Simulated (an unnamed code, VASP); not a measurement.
# Timings for LaRhO3: PBE and r²SCAN

The system is a crystal of composition LaRhO3. A run at the r²SCAN level (5 atoms, 5×5×5 k mesh) needed 12 s in the unnamed code, on 1 thread of an Arm Neoverse V1.

Cell: 5 atoms, space group Pm-3m, edges of 3.997 Å, angles of 90°, 12.77 Å³ per atom. Single point with populations, computed with VASP 6.6.1. Settings: plane waves to 600 eV with PAW (La, O, Rh_pv); a 6×6×6 k mesh; spin-polarised; PBE+U (U = 3.41 eV on Rh). Result: gap 0.39 eV, pressure −2.2 GPa.

Another cell: 5 atoms, space group Pm-3m, edges of 4.117 Å, angles of 90°, 13.95 Å³ per atom. Single point with forces and stress, computed with the unnamed code. Settings: plane waves to 500 eV with PAW; a 5×5×5 k mesh; spin-polarised. r²SCAN took 12 s on 1 thread of an Arm Neoverse V1. Result: no gap, pressure −17.8 GPa.

The r²SCAN run was launched with `dft run input.yaml --threads 1 --pin off --max-ram 2560MiB --backend cpu --events-out ev --progress --plain --runs-dir out`.

Times are wall-clock times, each measured once on a shared host, where other jobs can slow it. The unnamed code was a development build of December 2026, and later builds may differ in speed. With spin, its times can include a search for a lower state. Gaps are read on the k mesh, which can miss the band edges. Results belong to these settings; their convergence is not shown here.
